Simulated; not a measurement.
# How long does r²SCAN take for CH6AlSSi?

CH6AlSSi has 10 atoms, and is taken here with a charge of +1 and with spin multiplicity 1. A run at the r²SCAN-D4/def2-SVP level (98 basis functions) finished in 2.0 s, on 2 threads of an Arm Neoverse V1. Every run below took under ten seconds.

Neighbour distances include: Si–S 2.36 Å, Al–S 2.42 Å, Al–Si 2.55 Å, Si–C 1.89 Å. Single points, run with an electronic-structure code. Each run used 2 threads of an Arm Neoverse V1.

| Method | Basis | Energy (hartree) | Wall time | Notes |
| --- | --- | --- | --- | --- |
| r²SCAN-D4 | def2-SVP (98 functions) | −971.11581 | 2.0 s | no search from other starts |
| HF | STO-3G (38 functions) | −958.53522 | 0.16 s |  |

No cost ratio is given, since the runs differ in settings.

The r²SCAN-D4/def2-SVP run was launched with `dft run input.yaml --threads 2 --pin off --max-ram 4350MiB --events-out events.jsonl --progress --plain --runs-dir runs`.

Each time is the wall time of a single run on a shared host, where other jobs can slow it. The program was a development build of December 2026, and later builds may differ in speed. Unless noted, its times include a search for a lower state from other starts. Results belong to these settings; their convergence is not shown here.
